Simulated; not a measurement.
# What r²SCAN and CCSD(T) cost for C2H3In

C2H3In (SMILES C=[CH][In]) has 6 atoms, and is taken here as neutral and with spin multiplicity 1. A run at the CCSD(T)/def2-TZVPP level (154 basis functions) needed 53 s, on 1 thread of an Arm Neoverse V1. Every run below took under a minute.

Neighbour distances: In–C 2.25 Å, C–C 1.34 Å, C–H 1.10 Å. Single points, computed with an electronic-structure code. Settings: core potential. Each one ran with 1 thread of an Arm Neoverse V1.

| Method | Basis | Energy (hartree) | Correlation energy (hartree) | HOMO–LUMO gap (eV) | Dipole (D) | Wall time | Notes |
| --- | --- | --- | --- | --- | --- | --- | --- |
| PBE0 | def2-TZVPD (157 functions) | −268.04250 | – | 4.06 | 0.51 | 5.7 s | also forces |
| CCSD(T) | def2-TZVPP (154 functions) | −267.32043 | −0.63213 | – | – | 53 s | 6 frozen orbitals |

No ratio is drawn from the two times, since the runs differ in settings.

Another geometry was used too. Neighbour distances: In–C 2.31 Å, C–C 1.34 Å, C–H 1.09 to 1.10 Å. Single point, run with an electronic-structure code. Settings: def2-SVP (69 functions); no search from other starts; core potential. r²SCAN-D4 took 2.1 s on 1 thread of an Arm Neoverse V1. Result: energy −268.06492 hartree.

The CCSD(T)/def2-TZVPP run was launched with `dft run input.yaml --threads 1 --pin off --max-ram 2610MiB --events-out events.jsonl --progress --plain --runs-dir runs`.

Each time is the wall time of a single run on a host shared with other jobs, which makes it rough. The times of the program are those of a development build of December 2026. Unless noted, its times include a search for a lower state from other starts. Results belong to these settings; their convergence is not shown here.
